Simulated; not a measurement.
# What PBE and PBE0 cost for CH4Cu4

CH4Cu4 has 9 atoms, and is taken here with a charge of +1 and with spin multiplicity 2. A geometry optimisation at the PBE0-D4/def2-TZVP level (235 basis functions) needed 8.4 min, on 4 threads of an Intel Xeon Platinum 8488C (Sapphire Rapids). Every run below took under ten minutes.

Neighbour distances at the start: Cu–Cu 2.34 to 2.38 Å, Cu–C 2.27 Å, Cu–H 1.93 Å, C–H 1.11 to 1.13 Å. Geometry optimisations, run with an electronic-structure code. Settings: unrestricted.
- LDA (def2-SVP, 158 functions): 17 s on 4 threads of an Intel Xeon 6975P-C (Granite Rapids); energy −6589.98695 hartree
- PBE-D4 (def2-SVP, 158 functions): 24 s on 4 threads of an Intel Xeon 6975P-C (Granite Rapids); energy −6600.39924 hartree
- HF (def2-SVP, 158 functions): 2.8 min on 4 threads of an Intel Xeon 6975P-C (Granite Rapids); energy −6594.82647 hartree
- PBE0-D4 (def2-TZVP, 235 functions): 8.4 min on 4 threads of an Intel Xeon Platinum 8488C (Sapphire Rapids); energy −6601.42181 hartree

No ratio to PBE-D4/def2-SVP is drawn for PBE0-D4/def2-TZVP, since the runs differ in hardware and settings.

The PBE0-D4/def2-TZVP run was launched with `dft run input.yaml --threads 4 --pin off --max-ram 10240MiB --backend cpu --events-out ev --progress --plain --runs-dir out`.

Each time is the wall time of a single run on a host shared with other jobs, which makes it rough. The program was a development build of December 2026, and later builds may differ in speed. Unless noted, its times include a search for a lower state from other starts. Results belong to these settings; their convergence is not shown here.
